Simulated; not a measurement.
# C5H9BrO: results and run times by method

C5H9BrO (SMILES CCCCC(=O)Br) has 16 atoms, and is taken here as neutral and with spin multiplicity 1. A run at the CCSD(T)/def2-SVP level (161 basis functions) needed 53 s, on 4 threads of an Arm Neoverse V2.

Neighbour distances: C–Br 2.00 Å, C–O 1.18 Å, C–C 1.50 to 1.53 Å, C–H 1.10 to 1.11 Å. Single points, run with an electronic-structure code. Each one ran with 4 threads of an Arm Neoverse V2.

| Method | Basis | Energy (hartree) | Correlation energy (hartree) | Wall time | Notes |
| --- | --- | --- | --- | --- | --- |
| MP2 | def2-TZVPP (360 functions) | −2843.33396 | −1.36267 | 10 s | 15 frozen orbitals |
| CCSD(T) | def2-SVP (161 functions) | −2842.56431 | −1.21353 | 53 s | 15 frozen orbitals |

No ratio is drawn from the two times, since the runs differ in settings.

Another geometry was used too. Neighbour distances: C–Br 1.98 Å, C–O 1.18 Å, C–C 1.49 to 1.53 Å, C–H 1.09 Å. Single point, run with an electronic-structure code. Settings: def2-SVP (161 functions); no search from other starts. r²SCAN-D4 took 1.9 s on 4 threads of an Arm Neoverse V2. Result: energy −2844.66849 hartree.

The CCSD(T)/def2-SVP run was launched with `dft run input.yaml --threads 4 --pin off --max-ram 7830MiB --events-out events.jsonl --progress --plain --runs-dir runs`.

Each time is the wall time of a single run on a shared host, where other jobs can slow it. The times of the program are those of a development build of December 2026. Unless noted, its times include a search for a lower state from other starts. The results hold for the settings shown, and need not be converged.
